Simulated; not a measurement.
# GeSiH3OF: results and run times by method

GeSiH3OF (SMILES O[SiH2][Ge][F]) has 7 atoms, and is taken here as neutral and with spin multiplicity 1. A run at the r²SCAN-D4/def2-SVP level (93 basis functions) finished in 0.89 s, on 2 threads of an Intel Xeon 6975P-C (Granite Rapids). Every run below took under ten seconds.

Neighbour distances include: Ge–Si 2.43 Å, Ge–F 1.84 Å, Si–O 1.70 Å, Si–H 1.47 to 1.48 Å. Single points, run with an electronic-structure code. Hardware for each run: 2 threads of an Intel Xeon 6975P-C (Granite Rapids).
- r²SCAN-D4 (def2-SVP, 93 functions; no search from other starts): 0.89 s; energy −2542.79629 hartree, HOMO–LUMO gap 3.12 eV
- HF (STO-3G, 40 functions): 0.14 s; energy −2510.92498 hartree

No cost ratio is given, since the runs differ in settings.

The r²SCAN-D4/def2-SVP run was launched with `dft run input.yaml --threads 2 --pin off --max-ram 5220MiB --events-out events.jsonl --progress --plain --runs-dir runs`.

Times are wall-clock times, each measured once on a host shared with other jobs, which makes it rough. The program was a development build of December 2026, and later builds may differ in speed. Unless noted, its times include a search for a lower state from other starts. The results hold for the settings shown, and need not be converged.
